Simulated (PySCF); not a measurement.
# What PBE and PBE0 cost for C4H11BN2O

C4H11BN2O (SMILES C=CN(C)B(N)OC) has 19 atoms, and is taken here as neutral and with spin multiplicity 1. An NMR calculation at the PBE0/6-31G* level (134 basis functions) finished in 25 s in PySCF, on 1 thread of an Arm Neoverse N1. Every run below took under five minutes.

Neighbour distances include: C–O 1.40 Å, C–N 1.38 to 1.45 Å, B–O 1.38 Å, C–C 1.33 Å. NMR calculations, run with PySCF 2.14.0 (with in-house routines). Settings: density fitting. Each one ran with 1 thread of an Arm Neoverse N1.
- PBE (pcSseg-1, 191 functions): 62 s; mean C shielding 104.8 ppm, mean H shielding 28.12 ppm, HOMO–LUMO gap 4.77 eV
- PBE0 (6-31G*, 134 functions): 25 s; mean C shielding 123.1 ppm, mean H shielding 29.06 ppm, HOMO–LUMO gap 7.17 eV

No cost ratio is given, since the runs differ in settings.

Times are wall-clock times, each measured once on a host shared with other jobs, which makes it rough. Results belong to these settings; their convergence is not shown here.
